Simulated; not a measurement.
# What PBEsol and HSE06 cost for MgSi32C32

The system is a supercell of composition MgSi32C32 with a charge of +1 per cell. A run at the HSE06 level (65 atoms, 1×1×1 shifted k mesh) needed 29 s, on one NVIDIA GB300 GPU and 8 threads of an Arm Neoverse V2. Every run below took under a minute.

Cell: 65 atoms, edges of 8.714 Å, angles of 90°, 10.18 Å³ per atom. Single point with forces, populations and analysis of states, computed with an electronic-structure code. Settings: plane waves to 420 eV with PAW; a 1×1×1 shifted k mesh; spin-polarised; symmetry off. HSE06 took 29 s on one NVIDIA GB300 GPU and 8 threads of an Arm Neoverse V2. Result: largest force 0.105 eV/Å.

At one k point in this cell, the results of HSE06 may be off.

Starting cell: 65 atoms, edges of 8.714 Å, angles of 90°, 10.18 Å³ per atom. Its atoms' positions may differ from those above. Relaxation of the atoms, computed with an electronic-structure code. Further output: populations. Settings: plane waves to 420 eV with PAW; a 1×1×1 shifted k mesh; spin-polarised; symmetry off. PBEsol took 11 s on one NVIDIA GB300 GPU and 8 threads of an Arm Neoverse V2. Result: gap 0.12 eV, net moment 1.00 μB.

The HSE06 run was launched with `dft run in.yaml --threads 8 --pin off --max-ram 118750MiB --runs-dir r --events-out ev --progress --plain --backend cuda --devices 0,`.

Each time is the wall time of a single run on a shared host, where other jobs can slow it. Other jobs may have used the GPU too. The times of the program are those of a development build of December 2026. With spin, its times can include a search for a lower state. Gaps lie between the cell's highest filled and lowest empty level on the k mesh. The 1×1×1 mesh is coarse, and a denser one would cost more. Some runs may not have reached the lowest state. The results hold for the settings shown, and need not be converged.
